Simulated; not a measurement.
# C2H9ClGeSi: results and run times by method

C2H9ClGeSi (SMILES C[SiH](Cl)[CH2][GeH3]) has 14 atoms, and is taken here as neutral and with spin multiplicity 1. A run at the CCSD(T)/def2-SVP level (141 basis functions) finished in 31 s, on 2 threads of an Intel Xeon Platinum 8259CL (Cascade Lake). Every run below took under a minute.

Neighbour distances include: Ge–C 1.97 Å, Si–Cl 2.10 Å, Si–C 1.87 Å, Ge–H 1.54 Å. Single points, computed with an electronic-structure code. Each one ran with 2 threads of an Intel Xeon Platinum 8259CL (Cascade Lake).

| Method | Basis | Energy (hartree) | Correlation energy (hartree) | Wall time | Notes |
| --- | --- | --- | --- | --- | --- |
| MP2 | def2-TZVPP (320 functions) | −2905.83749 | −0.93412 | 16 s | 21 frozen orbitals |
| CCSD(T) | def2-SVP (141 functions) | −2905.13122 | −0.84257 | 31 s | 21 frozen orbitals |

No cost ratio is given, since the runs differ in settings.

Another geometry was used too. Neighbour distances include: Ge–C 1.97 Å, Si–Cl 2.02 Å, Si–C 1.90 Å, Ge–H 1.49 to 1.50 Å. Single point, computed with an electronic-structure code. Settings: def2-SVP (141 functions); no search from other starts. r²SCAN-D4 took 3.6 s on 2 threads of an Intel Xeon Platinum 8259CL (Cascade Lake). Result: energy −2907.72078 hartree, HOMO–LUMO gap 7.94 eV.

The CCSD(T)/def2-SVP run was launched with `dft run input.yaml --threads 2 --pin off --max-ram 5220MiB --events-out events.jsonl --progress --plain --runs-dir runs`.

Each time is the wall time of a single run on a shared host, where other jobs can slow it. The times of the program are those of a development build of December 2026. Unless noted, its times include a search for a lower state from other starts. The results hold for the settings shown, and need not be converged.
